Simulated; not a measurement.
# Timings for C3H8LiSn: HF and r²SCAN

C3H8LiSn has 13 atoms, and is taken here with a charge of +1 and with spin multiplicity 1. A run at the r²SCAN-D4/def2-SVP level (117 basis functions) finished in 5.7 s, on 2 threads of an Arm Neoverse N1. Every run below took under ten seconds.

Neighbour distances include: Sn–C 2.35 Å, C–C 1.52 to 1.54 Å, Li–C 2.41 to 2.42 Å, Sn–H 1.84 Å. Single points, computed with an electronic-structure code. Each one ran with 2 threads of an Arm Neoverse N1.

| Method | Basis | Energy (hartree) | Wall time | Notes |
| --- | --- | --- | --- | --- |
| r²SCAN-D4 | def2-SVP (117 functions) | −340.61261 | 5.7 s | no search from other starts; core potential |
| HF | STO-3G (55 functions) | −6087.30198 | 0.95 s |  |

No ratio is drawn from the two times, since the runs differ in settings.

The r²SCAN-D4/def2-SVP run was launched with `dft run input.yaml --threads 2 --pin off --max-ram 4350MiB --events-out events.jsonl --progress --plain --runs-dir runs`.

Times are wall-clock times, each measured once on a host shared with other jobs, which makes it rough. The program was a development build of December 2026, and later builds may differ in speed. Unless noted, its times include a search for a lower state from other starts. Results belong to these settings; their convergence is not shown here.
